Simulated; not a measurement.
# KPNH: results and run times by method

KPNH has 4 atoms, and is taken here as neutral and with spin multiplicity 3, which need not be its ground state. A run at the PBE0/def2-TZVPD level (125 basis functions) needed 8.7 s, on 2 threads of an Intel Xeon at 2.7 GHz.

Neighbour distances include: K–P 3.11 Å, K–N 2.52 Å, P–N 1.54 Å, K–H 2.51 Å. Single point, run with an electronic-structure code. Settings: def2-TZVPD (125 functions); unrestricted. PBE0 took 8.7 s on 2 threads of an Intel Xeon at 2.7 GHz. Result: energy −996.21680 hartree.

Another geometry was used too. Neighbour distances include: K–P 3.13 Å, K–N 2.52 Å, P–N 1.55 Å, K–H 2.53 Å. Single point, computed with an electronic-structure code. Settings: def2-SVP (61 functions); unrestricted; no search from other starts. r²SCAN-D4 took 1.9 s on 2 threads of an Intel Xeon at 2.7 GHz. Result: energy −996.22106 hartree.

The PBE0/def2-TZVPD run was launched with `dft run input.yaml --threads 2 --pin off --max-ram 4350MiB --events-out events.jsonl --progress --plain --runs-dir runs`.

Each time is the wall time of a single run on a host shared with other jobs, which makes it rough. The program was a development build of December 2026, and later builds may differ in speed. Unless noted, its times include a search for a lower state from other starts. The results hold for the settings shown, and need not be converged.
